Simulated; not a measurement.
# How long does CCSD(T) take for CH5AlBN?

CH5AlBN has 9 atoms, and is taken here as neutral and with spin multiplicity 1. A run at the CCSD(T)/def2-TZVPP level (205 basis functions) needed 63 s, on 2 threads of an Intel Xeon Platinum 8259CL (Cascade Lake). Every run below took under five minutes.

Neighbour distances include: Al–C 1.99 Å, Al–B 2.00 Å, B–N 1.39 Å, B–C 1.53 Å. Single points, computed with an electronic-structure code. Settings: def2-TZVPP (205 functions). Each run used 2 threads of an Intel Xeon Platinum 8259CL (Cascade Lake).
- PBE-D4: 3.5 s; energy −362.87743 hartree
- r²SCAN-D4: 6.5 s; energy −363.07282 hartree
- B3LYP-D4: 4.9 s; energy −363.21219 hartree
- PBE0-D4: 5.0 s; energy −362.91252 hartree, HOMO–LUMO gap 4.48 eV
- ωB97M-V: 13 s; energy −363.09630 hartree
- CCSD(T) (8 frozen orbitals): 63 s; energy −362.46549 hartree, correlation energy −0.62037 hartree

With matching settings and hardware, r²SCAN-D4 took about 1.9 times as long as PBE-D4, ωB97M-V about 3.6 times and CCSD(T) about 18 times.

The CCSD(T) run was launched with `dft run in.yaml --threads 2 --pin off --events-out ev --progress --plain --max-ram 4352MiB`.

Each time is the wall time of a single run on a host shared with other jobs, which makes it rough. The times of the program are those of a development build of December 2026. Unless noted, its times include a search for a lower state from other starts. Results belong to these settings; their convergence is not shown here.
